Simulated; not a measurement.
What r²SCAN and CCSD(T) cost for C6H10O2

C6H10O2 (SMILES C=CC=C(OC)OC) has 18 atoms, and is taken here as neutral and with spin multiplicity 1. A run at the CCSD(T)/def2-SVP level (162 basis functions) took 2.5 min, on 2 threads of an Arm Neoverse V1. Every run below took under five minutes.

Neighbour distances: C–O 1.34 to 1.41 Å, C–C 1.34 to 1.45 Å, C–H 1.09 to 1.10 Å. Single points, computed with an electronic-structure code. Hardware for each run: 2 threads of an Arm Neoverse V1.

Method   Basis                       Energy (hartree)  Correlation energy (hartree)  Wall time  Notes
MP2      def2-TZVPP (388 functions)  −384.30180        −1.45714                      29 s       8 frozen orbitals
CCSD(T)  def2-SVP (162 functions)    −383.69511        −1.28817                      2.5 min    8 frozen orbitals

No cost ratio is given, since the runs differ in settings.

Another geometry was used too. Neighbour distances: C–O 1.35 to 1.41 Å, C–C 1.33 to 1.44 Å, C–H 1.08 to 1.09 Å. Single point, computed with an electronic-structure code. Settings: def2-SVP (162 functions); no search from other starts. r²SCAN-D4 took 3.9 s on 2 threads of an Arm Neoverse V1. Result: energy −384.53906 hartree, HOMO–LUMO gap 4.10 eV.

The CCSD(T)/def2-SVP run was launched with:
    dft run input.yaml --threads 2 --pin off --max-ram 5220MiB --events-out events.jsonl --progress --plain --runs-dir runs

Each time is the wall time of a single run on a shared host, where other jobs can slow it. The program was a development build of December 2026, and later builds may differ in speed. Unless noted, its times include a search for a lower state from other starts. The results hold for the settings shown, and need not be converged.
